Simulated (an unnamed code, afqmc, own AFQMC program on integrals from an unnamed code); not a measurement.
TiN at 12 levels of theory: results, times and hardware

TiN has 2 atoms, and is taken here as neutral and with spin multiplicity 4, which need not be its ground state. A run at the CCSDT(Q)/def2-TZVPP level (95 basis functions) finished in 2.7 min in the unnamed code, on one NVIDIA H100 GPU and 2 threads of an AMD EPYC 7R13 (Zen 3).

Neighbour distances: Ti–N 1.65 Å. Single points, computed with the unnamed code.

Method    Basis                       Energy (hartree)  Correlation energy (hartree)  Wall time  Hardware                                            Notes
PBE       def2-TZVPP (95 functions)   −903.80991        –                             11 s       1 × NVIDIA H100 + 2 threads, AMD EPYC 7R13 (Zen 3)  unrestricted
r²SCAN    def2-TZVPP (95 functions)   −904.03281        –                             7.5 s      1 × NVIDIA H100 + 2 threads, AMD EPYC 7R13 (Zen 3)  unrestricted
HF        def2-TZVPP (95 functions)   −902.77057        –                             14 s       1 thread, AMD EPYC 7R13 (Zen 3)                     unrestricted
B3LYP     def2-TZVPP (95 functions)   −904.10265        –                             5.5 s      1 × NVIDIA H100 + 2 threads, AMD EPYC 7R13 (Zen 3)  unrestricted
PBE0      def2-TZVPP (95 functions)   −903.81951        –                             3.3 s      1 × NVIDIA H100 + 2 threads, AMD EPYC 7R13 (Zen 3)  unrestricted
ωB97M-V   def2-TZVPP (95 functions)   −904.00157        –                             6.0 s      1 × NVIDIA H100 + 2 threads, AMD EPYC 7R13 (Zen 3)  unrestricted
B2PLYP    def2-TZVPP (95 functions)   −903.79888        –                             4.8 s      1 × NVIDIA H100 + 2 threads, AMD EPYC 7R13 (Zen 3)  10 frozen orbitals; unrestricted
RPA@PBE   def2-TZVPP (95 functions)   −903.20196        −0.48628                      4.9 s      1 × NVIDIA H100 + 2 threads, AMD EPYC 7R13 (Zen 3)  10 frozen orbitals; unrestricted
CCSD(T)   def2-TZVPP (95 functions)   −903.06637        −0.29579                      20 s       1 × NVIDIA H100 + 2 threads, AMD EPYC 7R13 (Zen 3)  10 frozen orbitals; unrestricted
CCSD(T)   def2-QZVPP (150 functions)  −903.09830        −0.30952                      1.8 min    1 × NVIDIA H100 + 2 threads, AMD EPYC 7R13 (Zen 3)  10 frozen orbitals; unrestricted
CCSDT(Q)  def2-TZVPP (95 functions)   −903.06920        −0.29862                      2.7 min    1 × NVIDIA H100 + 2 threads, AMD EPYC 7R13 (Zen 3)  10 frozen orbitals; unrestricted
CCSDTQ    def2-SVP (45 functions)     −902.83231        −0.25500                      69 s       1 × NVIDIA H100 + 2 threads, AMD EPYC 7R13 (Zen 3)  10 frozen orbitals; restricted open-shell

No ratio to PBE/def2-TZVPP is drawn for the higher levels, because of different settings or searches for a lower state. CCSDT(Q)/def2-TZVPP lies 2.83 millihartree below CCSD(T)/def2-TZVPP. The T1 diagnostic reaches 0.053, so coupled cluster is less dependable here than usual.

Another geometry was used too. Neighbour distances: Ti–N 1.54 Å. Single point, run with afqmc (an in-house AFQMC program). Settings: def2-TZVP (76 functions); unrestricted; 9 correlated electrons; integrals made beforehand. AFQMC/HF (phaseless, with the HF trial state; statistical error 0.89 millihartree) result: energy −903.03346 hartree.

The CCSDT(Q)/def2-TZVPP run was launched with:
    dft run in.yaml --threads 2 --pin off --events-out ev --progress --plain --max-ram 24576MiB --backend cuda --devices 0, --max-vram 18GiB

Each time is the wall time of a single run on a shared host, where other jobs can slow it. Other jobs may have used the GPU too. The times of the unnamed code are those of a development build of December 2026. Unless noted, its times include a search for a lower state from other starts. The results hold for the settings shown, and need not be converged.
